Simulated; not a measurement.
# How long does CCSD(T) take for SnGeH6O?

SnGeH6O has 9 atoms, and is taken here as neutral and with spin multiplicity 1. A run at the CCSD(T)/def2-TZVP level (165 basis functions) finished in 26 s, on 2 threads of an Intel Xeon 6975P-C (Granite Rapids). Every run below took under a minute.

Neighbour distances include: Sn–Ge 2.65 Å, Sn–O 2.54 Å, Sn–H 1.82 Å, Ge–H 1.51 to 1.54 Å. Single points, computed with an electronic-structure code. Hardware for each run: 2 threads of an Intel Xeon 6975P-C (Granite Rapids).
- r²SCAN-D4 (def2-SVP, 102 functions; no search from other starts; core potential): 0.96 s; energy −2369.82779 hartree, HOMO–LUMO gap 3.04 eV
- HF (STO-3G, 56 functions): 0.36 s; energy −8092.33684 hartree

No ratio is drawn from the two times, since the runs differ in settings.

Another geometry was used too. Neighbour distances include: Sn–Ge 2.74 Å, Sn–O 2.47 Å, Sn–H 1.79 Å, Ge–H 1.55 to 1.58 Å. Single point, run with an electronic-structure code. Settings: def2-TZVP (165 functions); core potential. CCSD(T) (14 frozen orbitals) took 26 s on 2 threads of an Intel Xeon 6975P-C (Granite Rapids). Result: energy −2367.96813 hartree, correlation energy −0.87397 hartree.

The CCSD(T)/def2-TZVP run was launched with `dft run input.yaml --threads 2 --pin off --max-ram 4350MiB --events-out events.jsonl --progress --plain --runs-dir runs`.

Times are wall-clock times, each measured once on a shared host, where other jobs can slow it. The program was a development build of December 2026, and later builds may differ in speed. Unless noted, its times include a search for a lower state from other starts. The results hold for the settings shown, and need not be converged.
